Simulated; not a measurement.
# How long does G₀W₀@PBE take for BaCaO2?

The system is a crystal of composition BaCaO2. A run at the G₀W₀@PBE level (4 atoms, 4×4×4 k mesh) needed 11 min, on 2 threads of an Arm Neoverse V1.

Cell: 4 atoms, space group R-3m, edges of 6.406 Å, angles of 33°, 17.30 Å³ per atom. Single points, computed with an electronic-structure code. Settings: no spin polarisation.

| Method | Basis | k mesh | Gap (eV) | Pressure (GPa) | Largest force (eV/Å) | Correlation energy (eV/atom) | Wall time | Hardware | Notes |
| --- | --- | --- | --- | --- | --- | --- | --- | --- | --- |
| PBE | PAW, 420 eV | 8×8×8 | 2.53 | 1.7 | 0.059 | – | 4.6 s | 2 threads, Arm Neoverse V1 | also forces, stress and bands on a path |
| r²SCAN | PAW, 500 eV | 6×6×6 | 2.93 | 0.0 | 0.001 | – | 4.8 s | 2 threads, Arm Neoverse V1 | also forces and stress |
| HSE06 | PAW, 420 eV | 4×4×4 | 3.90 | −0.3 | 0.118 | – | 39 s | 4 threads, Arm Neoverse V1 | also forces, stress and bands on a path |
| HSE06 | PAW, 420 eV | 6×6×6 | 3.90 | −0.3 | 0.120 | – | 3.8 min | 2 threads, Arm Neoverse V1 | also forces, stress, bands on a path and fields on a grid |
| PBE0 | PAW, 420 eV | 6×6×6 | 4.63 | −0.3 | 0.116 | – | 3.6 min | 2 threads, Arm Neoverse V1 | also forces, stress and bands on a path |
| RPA@PBE | norm-conserving potentials, 1240 eV | 4×4×4 | – | – | – | −13.808 | 17 min | 1 × NVIDIA H100 + 2 threads, AMD EPYC 7R13 (Zen 3) | response to 250 eV, extrapolated |
| G₀W₀@HSE06 | PAW, 420 eV | 4×4×4 | 4.52 | – | – | – | 5.6 min | 2 threads, Arm Neoverse V1 | 260 empty bands; screening to 140 eV; contour deformation |
| G₀W₀@LDA | PAW, 420 eV | 4×4×4 | 3.98 | – | – | – | 2.8 min | 2 threads, Arm Neoverse V1 | 260 empty bands; screening to 140 eV; contour deformation |
| G₀W₀@PBE | PAW, 420 eV | 4×4×4 | 4.00 | – | – | – | 11 min | 2 threads, Arm Neoverse V1 | 478 empty bands; screening to 210 eV; contour deformation |

No ratio to PBE is drawn for the higher levels, since the runs differ in hardware or settings. The 4.52 eV of G₀W₀@HSE06 is a quasiparticle gap; its starting point has 3.90 eV.

Starting cell: 4 atoms, space group R-3m, edges of 6.432 Å, angles of 33.1°, 17.65 Å³ per atom. Relaxation of cell and atoms, computed with an electronic-structure code. Settings: plane waves to 500 eV with PAW; an 8×8×8 k mesh; no spin polarisation. r²SCAN took 35 s on 2 threads of an Arm Neoverse V1. Result: relaxed volume 17.30 Å³/atom, gap 2.93 eV.

The G₀W₀@PBE run was launched with `dft run input.yaml --threads 2 --pin off --max-ram 3686MiB --backend cpu --events-out ev --progress --plain --runs-dir out`.

Times are wall-clock times, each measured once on a shared host, where other jobs can slow it. Other jobs may have used the GPU too. The program was a development build of December 2026, and later builds may differ in speed. Gaps are read on the k mesh, which can miss the band edges. The results hold for the settings shown, and need not be converged.
